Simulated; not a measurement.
What r²SCAN and HSE06 cost for K32Cl33

The system is a supercell of composition K32Cl33 with a charge of −1 per cell. A run at the HSE06 level (65 atoms, 1×1×1 shifted k mesh) finished in 23 s, on one NVIDIA GB200 GPU and 8 threads of an Arm Neoverse V2. Every run below took under a minute.

Cell: 65 atoms, edges of 12.487 Å, angles of 90°, 29.96 Å³ per atom. Single points with forces, populations and analysis of states, computed with an electronic-structure code. Settings: a 1×1×1 shifted k mesh; no spin polarisation; symmetry off. Each one ran with one NVIDIA GB200 GPU and 8 threads of an Arm Neoverse V2.

Method  Basis        Gap (eV)  Largest force (eV/Å)  Wall time
r²SCAN  PAW, 500 eV  4.85      0.039                 5.1 s
HSE06   PAW, 420 eV  5.55      0.023                 23 s

No cost ratio is given, since the runs differ in settings.

The HSE06 run was launched with:
    dft run in.yaml --threads 8 --pin off --max-ram 118750MiB --runs-dir r --events-out ev --progress --plain --backend cuda --devices 0, --max-vram 170GiB

Times are wall-clock times, each measured once on a host shared with other jobs, which makes it rough. Other jobs may have used the GPU too. The program was a development build of December 2026, and later builds may differ in speed. Gaps lie between the cell's highest filled and lowest empty level on the k mesh. The results hold for the settings shown, and need not be converged.
